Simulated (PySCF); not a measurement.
# C3H11NOP2Si at 2 levels of theory: results, times and hardware

C3H11NOP2Si (SMILES CN(C)C(=O)[SiH](P)P) has 19 atoms, and is taken here as neutral and with spin multiplicity 1. An NMR calculation at the PBE0/pcSseg-1 level (212 basis functions) took 47 s in PySCF, on 1 thread of an Arm Neoverse V2.

Neighbour distances include: Si–P 2.25 to 2.27 Å, Si–C 1.94 Å, C–O 1.22 Å, C–N 1.36 to 1.44 Å. NMR calculations, computed with PySCF 2.14.0 (with in-house routines). Settings: pcSseg-1 (212 functions); density fitting. Each run used 1 thread of an Arm Neoverse V2.

| Method | Mean C shielding (ppm) | Mean H shielding (ppm) | HOMO–LUMO gap (eV) | Wall time | Notes |
| --- | --- | --- | --- | --- | --- |
| PBE0 | 101.2 | 28.51 | 6.61 | 47 s | also field gradients and fields on a grid |
| ωB97X-D | 100.5 | 28.66 | 10.21 | 49 s |  |

No cost ratio is given, since the runs differ in settings.

Each time is the wall time of a single run on a shared host, where other jobs can slow it. Results belong to these settings; their convergence is not shown here.
